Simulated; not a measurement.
# What HF and r²SCAN cost for CBrSi2

CBrSi2 (SMILES [C]#[Si][Si]Br) has 4 atoms, and is taken here as neutral and with spin multiplicity 2. A run at the r²SCAN-D4/def2-SVP level (82 basis functions) took 12 s, on 1 thread of an Intel Xeon at 2.5 GHz (Skylake/Cascade Lake). Every run below took under a minute.

Neighbour distances: Si–Br 2.40 Å, Si–Si 2.26 Å, Si–C 1.73 Å. Single points, run with an electronic-structure code. Settings: unrestricted. Hardware for each run: 1 thread of an Intel Xeon at 2.5 GHz (Skylake/Cascade Lake).
- r²SCAN-D4 (def2-SVP, 82 functions; no search from other starts): 12 s; energy −3190.42797 hartree
- HF (STO-3G, 41 functions): 11 s; energy −3153.06545 hartree

No ratio is drawn from the two times, since the runs differ in settings. ⟨S²⟩ of the unrestricted determinant reaches 2.43, against 0.75 for a pure spin state.

The r²SCAN-D4/def2-SVP run was launched with `dft run input.yaml --threads 1 --pin off --max-ram 2610MiB --events-out events.jsonl --progress --plain --runs-dir runs`.

Each time is the wall time of a single run on a host shared with other jobs, which makes it rough. The times of the program are those of a development build of December 2026. Unless noted, its times include a search for a lower state from other starts. Results belong to these settings; their convergence is not shown here.
